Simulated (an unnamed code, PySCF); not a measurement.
# What r²SCAN cost for C3H8LiSi

C3H8LiSi has 13 atoms, and is taken here with a charge of +1 and with spin multiplicity 1.

Neighbour distances include: Si–C 1.96 Å, C–C 1.34 to 1.47 Å, Li–C 2.25 to 2.49 Å, Si–H 1.46 Å. Single points, computed with the unnamed code. Each run used 2 threads of an Arm Neoverse N1.
- r²SCAN-D4 (def2-SVP, 109 functions; no search from other starts): 4.2 s; energy −415.62510 hartree
- HF (STO-3G, 37 functions): 0.30 s; energy −409.65358 hartree

No ratio is drawn from the two times, since the runs differ in settings.

Another geometry was used too. Neighbour distances include: Si–C 1.94 Å, C–C 1.35 to 1.49 Å, Li–C 2.18 to 2.34 Å, Si–H 1.49 Å. Single point, run with PySCF 2.14.0 (with in-house routines). Settings: def2-TZVP (192 functions); density fitting; ωB97X-D3(BJ). Result: energy −416.07920 hartree, HOMO–LUMO gap 10.58 eV.

The r²SCAN-D4/def2-SVP run was launched with `dft run input.yaml --threads 2 --pin off --max-ram 4350MiB --events-out events.jsonl --progress --plain --runs-dir runs`.

Times are wall-clock times, each measured once on a shared host, where other jobs can slow it. The unnamed code was a development build of December 2026, and later builds may differ in speed. Unless noted, its times include a search for a lower state from other starts. Results belong to these settings; their convergence is not shown here.
